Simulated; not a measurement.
# What PBE and HSE06 cost for Li7CaNb8O24

The system is a supercell of composition Li7CaNb8O24. A run at the HSE06 level (40 atoms, 1×1×1 shifted k mesh) took 62 s, on 8 threads of an Intel Xeon 6975P-C (Granite Rapids), building on an earlier run. Every run below took under five minutes.

Cell: 40 atoms, edges of 5.550, 11.101 and 11.101 Å, angles of 55.7°, 10.90 Å³ per atom. Single points with forces, computed with an electronic-structure code. Settings: a 1×1×1 shifted k mesh; spin-polarised; total moment held. Hardware for each run: 8 threads of an Intel Xeon 6975P-C (Granite Rapids).
- PBE (plane waves to 550 eV with PAW (an earlier set)): 7.3 s; gap 0.23 eV, largest force 0.025 eV/Å, net moment 1.00 μB
- r²SCAN (plane waves to 500 eV with PAW (an earlier set)): 11 s; gap 0.36 eV, largest force 0.165 eV/Å, net moment 1.00 μB
- HSE06 (plane waves to 420 eV with PAW (an earlier set); started from an earlier run; also populations, field gradients and analysis of states): 62 s; gap 0.80 eV, largest force 0.485 eV/Å, net moment 1.00 μB

No ratio to PBE is drawn for r²SCAN or HSE06, since the runs differ in settings. At one k point in this cell, the results of HSE06 may be off.

The HSE06 run was launched with `dft run input.yaml --threads 8 --pin off --max-ram 19783MiB --backend cpu --events-out ev --progress --plain --runs-dir out`.

Each time is the wall time of a single run on a host shared with other jobs, which makes it rough. The program was a development build of December 2026, and later builds may differ in speed. With spin, its times can include a search for a lower state. Gaps lie between the cell's highest filled and lowest empty level on the k mesh. The 1×1×1 mesh is coarse, and a denser one would cost more. Results belong to these settings; their convergence is not shown here.
